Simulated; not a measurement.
# How long does CCSDT(Q) take for AlBNH?

AlBNH has 4 atoms, and is taken here as neutral and with spin multiplicity 3, which need not be its ground state. A run at the CCSDT(Q)/cc-pVDZ level (51 basis functions) finished in 2.0 min, on 1 thread of an AMD EPYC.

Neighbour distances: Al–N 1.78 Å, B–N 1.26 Å, Al–H 1.60 Å. Single points, computed with an electronic-structure code. Each run used 1 thread of an AMD EPYC.

| Method | Basis | Energy (hartree) | Correlation energy (hartree) | Dipole (D) | Wall time | Notes |
| --- | --- | --- | --- | --- | --- | --- |
| PBE | cc-pVDZ (51 functions) | −322.29701 | – | – | 2.8 s | unrestricted |
| B97M-V | cc-pVDZ (51 functions) | −322.48262 | – | – | 11 s | unrestricted |
| r²SCAN | cc-pVDZ (51 functions) | −322.47289 | – | 0.59 | 5.5 s | unrestricted; also forces |
| HF | cc-pVDZ (51 functions) | −321.58495 | – | – | 2.9 s | unrestricted |
| B3LYP | cc-pVDZ (51 functions) | −322.56559 | – | – | 2.5 s | unrestricted |
| CAM-B3LYP | cc-pVDZ (51 functions) | −322.49919 | – | – | 4.0 s | unrestricted |
| ωB97M-V | cc-pVDZ (51 functions) | −322.49341 | – | 0.67 | 12 s | unrestricted; also forces |
| B2PLYP | cc-pVDZ (51 functions) | −322.34402 | – | – | 5.5 s | 7 frozen orbitals; unrestricted |
| MP2 | 6-31G* (51 functions) | −321.81478 | −0.24852 | – | 1.1 s | 7 frozen orbitals; unrestricted; no search from other starts |
| RPA@PBE | cc-pVDZ (51 functions) | −322.00021 | −0.44221 | – | 4.3 s | 7 frozen orbitals; unrestricted |
| SC-NEVPT2(10,10) | cc-pVDZ (51 functions) | −321.82987 | – | – | 34 s | frozen core; restricted open-shell |
| CCSD(T) | cc-pVDZ (51 functions) | −321.87037 | −0.28543 | – | 21 s | 7 frozen orbitals; unrestricted; also forces |
| CCSDT(Q) | cc-pVDZ (51 functions) | −321.87269 | −0.28774 | – | 2.0 min | 7 frozen orbitals; unrestricted |

No ratio to PBE/cc-pVDZ is drawn for the higher levels, because of different settings or searches for a lower state. CCSDT(Q)/cc-pVDZ lies 2.32 millihartree below CCSD(T)/cc-pVDZ.

The CCSDT(Q)/cc-pVDZ run was launched with `dft run in.yaml --threads 1 --pin off --events-out ev --progress --plain --max-ram 2393MiB`.

Times are wall-clock times, each measured once on a shared host, where other jobs can slow it. The times of the program are those of a development build of December 2026. Unless noted, its times include a search for a lower state from other starts. Results belong to these settings; their convergence is not shown here.
